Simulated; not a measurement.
# How long does r²SCAN take for YCuS3?

The system is a crystal of composition YCuS3. A run at the r²SCAN level (5 atoms, 8×8×4 k mesh) took 14 s, on 1 thread of an AMD EPYC 9R45 (Zen 5).

Cell: 5 atoms, space group P4mm, edges of 4.084, 4.084 and 7.293 Å, angles of 90°, 24.33 Å³ per atom. Single points with forces and stress, computed with an electronic-structure code. Settings: an 8×8×4 k mesh; no spin polarisation. Hardware for each run: 1 thread of an AMD EPYC 9R45 (Zen 5).

| Method | Basis | Gap (eV) | Pressure (GPa) | Largest force (eV/Å) | Wall time | Notes |
| --- | --- | --- | --- | --- | --- | --- |
| PBE | PAW, 420 eV | none | 0.0 | 0.010 | 62 s | also bands on a path, DOS, Bader charges and populations |
| r²SCAN | PAW, 500 eV | none | −0.9 | 0.200 | 14 s |  |

No ratio is drawn from the two times, since the runs differ in settings.

The r²SCAN run was launched with `dft run input.yaml --threads 1 --pin off --max-ram 2560MiB --backend cpu --events-out ev --progress --plain --runs-dir out`.

Each time is the wall time of a single run on a shared host, where other jobs can slow it. The times of the program are those of a development build of December 2026. Results belong to these settings; their convergence is not shown here.
